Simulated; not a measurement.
What PBE and CCSD(T) cost for Sr2Te3

Sr2Te3 has 5 atoms, and is taken here as neutral and with spin multiplicity 3, which need not be its ground state. A run at the CCSD(T)/def2-SVP level (124 basis functions) took 66 s, on 4 threads of an Arm Neoverse V1, building on an earlier run.

Neighbour distances: Sr–Te 3.14 to 3.17 Å, Sr–Sr 3.88 Å. Single points, run with an electronic-structure code. Settings: unrestricted; no search from other starts; core potential; started from an earlier run. Hardware for each run: 4 threads of an Arm Neoverse V1.

Method     Basis                      Energy (hartree)  Correlation energy (hartree)  Wall time  Notes
BLYP-D4    def2-TZVP (216 functions)  −865.52693        –                             9.5 s
PBE-D4     def2-TZVP (216 functions)  −865.72943        –                             7.5 s
r²SCAN-D4  def2-TZVP (216 functions)  −866.09223        –                             16 s
HF         def2-TZVP (216 functions)  −861.97695        –                             21 s
PBE0-D4    def2-TZVP (216 functions)  −865.77057        –                             15 s
MP2        def2-TZVP (216 functions)  −863.66468        −1.68769                      15 s       12 frozen orbitals
CCSD(T)    def2-SVP (124 functions)   −862.48074        −0.54609                      66 s       12 frozen orbitals

No ratio to PBE-D4/def2-TZVP is drawn for the higher levels, because of different settings or a start from an earlier run.

The CCSD(T)/def2-SVP run was launched with:
    dft run in.yaml --threads 4 --pin off --events-out ev --progress --plain --max-ram 4787MiB

Each time is the wall time of a single run on a shared host, where other jobs can slow it. The times of the program are those of a development build of December 2026. Results belong to these settings; their convergence is not shown here.
